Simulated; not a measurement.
# The cost of calculations on Si2SbPH6

Si2SbPH6 (SMILES [SiH2]1P[SiH2][SbH]1) has 10 atoms, and is taken here as neutral and with spin multiplicity 1. A run at the CCSD(T)/def2-SVP level (110 basis functions) finished in 6.9 s, on 2 threads of an Intel Xeon 6975P-C (Granite Rapids). Every run below took under ten seconds.

Neighbour distances include: Si–Sb 2.60 Å, Si–P 2.29 Å, Sb–H 1.72 Å, P–H 1.43 Å. Single points, run with an electronic-structure code. Settings: core potential. Each run used 2 threads of an Intel Xeon 6975P-C (Granite Rapids).
- PBE0 (def2-TZVPD, 239 functions; also forces): 7.2 s; energy −1163.88683 hartree, HOMO–LUMO gap 5.37 eV, dipole 0.78 D
- MP2 (def2-TZVPP, 260 functions; 19 frozen orbitals): 7.5 s; energy −1162.15827 hartree, correlation energy −0.75430 hartree
- CCSD(T) (def2-SVP, 110 functions; 19 frozen orbitals): 6.9 s; energy −1161.58755 hartree, correlation energy −0.51647 hartree

No ratio to PBE0/def2-TZVPD is drawn for MP2/def2-TZVPP or CCSD(T)/def2-SVP, since the runs differ in settings.

Another geometry was used too. Neighbour distances include: Si–Sb 2.59 Å, Si–P 2.25 Å, Sb–H 1.70 Å, P–H 1.38 Å. Single point, run with an electronic-structure code. Settings: def2-SVP (110 functions); no search from other starts; core potential. r²SCAN-D4 took 1.2 s on 2 threads of an Intel Xeon 6975P-C (Granite Rapids). Result: energy −1163.93585 hartree, HOMO–LUMO gap 3.98 eV.

The CCSD(T)/def2-SVP run was launched with `dft run input.yaml --threads 2 --pin off --max-ram 4350MiB --events-out events.jsonl --progress --plain --runs-dir runs`.

Times are wall-clock times, each measured once on a shared host, where other jobs can slow it. The program was a development build of December 2026, and later builds may differ in speed. Unless noted, its times include a search for a lower state from other starts. Results belong to these settings; their convergence is not shown here.
